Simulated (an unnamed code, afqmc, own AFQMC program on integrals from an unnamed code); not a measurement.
# What PBE and CCSD(T) cost for ZrSiH3

ZrSiH3 has 5 atoms, and is taken here as neutral and with spin multiplicity 4, which need not be its ground state. A run at the CCSD(T)/def2-QZVPP level (241 basis functions) needed 2.3 min in the unnamed code, on one NVIDIA H100 GPU and 1 thread of an AMD EPYC 7R13 (Zen 3).

Neighbour distances: Zr–Si 2.70 Å, Si–H 1.50 Å. Single points, run with the unnamed code. Settings: unrestricted; core potential.

| Method | Basis | Energy (hartree) | Correlation energy (hartree) | Wall time | Hardware | Notes |
| --- | --- | --- | --- | --- | --- | --- |
| BLYP | def2-SVP (64 functions) | −338.05637 | – | 30 s | 1 thread, Arm Neoverse V2 |  |
| PBE | def2-SVP (64 functions) | −337.95198 | – | 28 s | 1 thread, Arm Neoverse V2 |  |
| B97M-V | def2-SVP (64 functions) | −338.03685 | – | 1.9 min | 1 thread, Arm Neoverse V2 |  |
| r²SCAN | def2-SVP (64 functions) | −338.09754 | – | 61 s | 1 thread, AMD EPYC 7R13 (Zen 3) |  |
| HF | def2-SVP (64 functions) | −337.01805 | – | 4.6 s | 1 thread, Arm Neoverse V2 |  |
| B3LYP | def2-SVP (64 functions) | −338.14006 | – | 8.5 s | 1 thread, Arm Neoverse V2 |  |
| PBE0 | def2-SVP (64 functions) | −337.96509 | – | 9.0 s | 1 thread, AMD EPYC 7R13 (Zen 3) |  |
| ωB97M-V | def2-SVP (64 functions) | −337.97369 | – | 35 s | 1 thread, AMD EPYC 7R13 (Zen 3) |  |
| B2PLYP | def2-SVP (64 functions) | −337.79887 | – | 14 s | 1 thread, Arm Neoverse V2 | 9 frozen orbitals |
| RPA@PBE | def2-SVP (64 functions) | −337.32477 | −0.33554 | 28 s | 1 thread, Arm Neoverse V2 | 9 frozen orbitals |
| CCSD(T) | def2-SVP (64 functions) | −337.19843 | −0.18039 | 1.7 min | 1 thread, Arm Neoverse V2 | 9 frozen orbitals; also forces |
| CCSD(T) | def2-QZVPP (241 functions) | −337.37765 | −0.23162 | 2.3 min | 1 × NVIDIA H100 + 1 thread, AMD EPYC 7R13 (Zen 3) | 9 frozen orbitals |
| CCSDT(Q) | def2-SVP (64 functions) | −337.19999 | −0.18195 | 4.2 min | 1 thread, Arm Neoverse V2 | 9 frozen orbitals |

No ratio to PBE/def2-SVP is drawn for the higher levels, because of different hardware or settings or searches for a lower state. CCSDT(Q)/def2-SVP lies 1.56 millihartree below CCSD(T)/def2-SVP.

The geometry is the same as above. Single point, run with afqmc (an in-house AFQMC program). Settings: def2-SVP (64 functions); unrestricted; 11 correlated electrons; integrals made beforehand. AFQMC/CISD (phaseless, with the CISD trial state; statistical error 0.11 millihartree) result: energy −337.19941 hartree.

The CCSD(T)/def2-QZVPP run was launched with `dft run in.yaml --threads 1 --pin off --events-out ev --progress --plain --max-ram 24576MiB --backend cuda --devices 0, --max-vram 18GiB`.

Times are wall-clock times, each measured once on a shared host, where other jobs can slow it. Other jobs may have used the GPU too. The times of the unnamed code are those of a development build of December 2026. Unless noted, its times include a search for a lower state from other starts. Results belong to these settings; their convergence is not shown here.
